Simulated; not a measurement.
# C2H7BrInN at 8 levels of theory: results, times and hardware

C2H7BrInN has 12 atoms, and is taken here with a charge of +1 and with spin multiplicity 2. A run at the CCSD(T)/def2-TZVPP level (289 basis functions) needed 40 s, on one NVIDIA H100 GPU and 2 threads of an AMD EPYC 7R13 (Zen 3). Every run below took under a minute.

Neighbour distances include: In–Br 2.48 Å, In–N 2.00 Å, C–N 1.44 Å, In–H 1.70 Å. Single points, computed with an electronic-structure code. Settings: unrestricted; core potential. Each run used one NVIDIA H100 GPU and 2 threads of an AMD EPYC 7R13 (Zen 3).

| Method | Basis | Energy (hartree) | Correlation energy (hartree) | Wall time | Notes |
| --- | --- | --- | --- | --- | --- |
| PBE-D4 | def2-TZVPP (289 functions) | −2898.70777 | – | 12 s |  |
| r²SCAN-D4 | def2-TZVPP (289 functions) | −2899.24582 | – | 10 s |  |
| B3LYP-D4 | def2-TZVPP (289 functions) | −2899.37938 | – | 8.0 s |  |
| PBE0-D4 | def2-TZVPP (289 functions) | −2898.81197 | – | 7.5 s |  |
| ωB97M-V | def2-TZVPP (289 functions) | −2898.99247 | – | 15 s |  |
| B2PLYP | def2-TZVPP (289 functions) | −2898.54191 | – | 12 s | 16 frozen orbitals |
| MP2 | def2-QZVPP (552 functions) | −2897.39641 | −1.60985 | 9.5 s | 16 frozen orbitals |
| CCSD(T) | def2-TZVPP (289 functions) | −2896.88035 | −1.15107 | 40 s | 16 frozen orbitals |

No ratio to PBE-D4/def2-TZVPP is drawn for the higher levels, because of different settings or searches for a lower state.

The CCSD(T)/def2-TZVPP run was launched with `dft run in.yaml --threads 2 --pin off --events-out ev --progress --plain --max-ram 32768MiB --backend cuda --devices 0, --max-vram 18GiB`.

Each time is the wall time of a single run on a shared host, where other jobs can slow it. Other jobs may have used the GPU too. The program was a development build of December 2026, and later builds may differ in speed. Unless noted, its times include a search for a lower state from other starts. Results belong to these settings; their convergence is not shown here.
